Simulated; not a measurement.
# How long does PBE0 take for C2H10BN?

C2H10BN has 14 atoms, and is taken here with a charge of +1 and with spin multiplicity 2. A run at the PBE0/def2-TZVPD level (238 basis functions) took 27 s, on 2 threads of an Intel Xeon Platinum 8175M (Skylake). Every run below took under five minutes.

Neighbour distances include: B–N 1.68 Å, B–C 1.62 Å, N–H 1.02 Å, C–H 1.10 to 1.11 Å. Single point, run with an electronic-structure code. Settings: def2-TZVPD (238 functions); unrestricted. PBE0 took 27 s on 2 threads of an Intel Xeon Platinum 8175M (Skylake). Result: energy −161.36426 hartree.

Another geometry was used too. Neighbour distances include: B–N 1.66 Å, B–C 1.61 Å, N–H 1.02 Å, C–H 1.09 to 1.10 Å. Single point with forces, computed with an electronic-structure code. Settings: pcseg-2 (260 functions); unrestricted. ωB97X took 64 s on 4 threads of an Arm Neoverse V1. Result: energy −161.52332 hartree.

The PBE0/def2-TZVPD run was launched with `dft run input.yaml --threads 2 --pin off --max-ram 4350MiB --events-out events.jsonl --progress --plain --runs-dir runs`.

Each time is the wall time of a single run on a shared host, where other jobs can slow it. The program was a development build of December 2026, and later builds may differ in speed. Unless noted, its times include a search for a lower state from other starts. Results belong to these settings; their convergence is not shown here.
